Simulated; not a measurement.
C6H5BrO: results and run times by method

C6H5BrO (SMILES C=C(Br)c1ccoc1) has 13 atoms, and is taken here as neutral and with spin multiplicity 1. A run at the r²SCAN-D4/def2-SVP level (155 basis functions) needed 2.5 s, on 4 threads of an Arm Neoverse V1. Every run below took under ten seconds.

Neighbour distances: C–Br 1.92 Å, C–O 1.34 Å, C–C 1.33 to 1.45 Å, C–H 1.07 to 1.08 Å. Single points, run with an electronic-structure code. Hardware for each run: 4 threads of an Arm Neoverse V1.

Method     Basis                     Energy (hartree)  Wall time  Notes
r²SCAN-D4  def2-SVP (155 functions)  −2880.26354       2.5 s      no search from other starts
HF         STO-3G (58 functions)     −2845.78503       0.28 s

No ratio is drawn from the two times, since the runs differ in settings.

The r²SCAN-D4/def2-SVP run was launched with:
    dft run input.yaml --threads 4 --pin off --max-ram 7830MiB --events-out events.jsonl --progress --plain --runs-dir runs

Each time is the wall time of a single run on a host shared with other jobs, which makes it rough. The program was a development build of December 2026, and later builds may differ in speed. Unless noted, its times include a search for a lower state from other starts. Results belong to these settings; their convergence is not shown here.
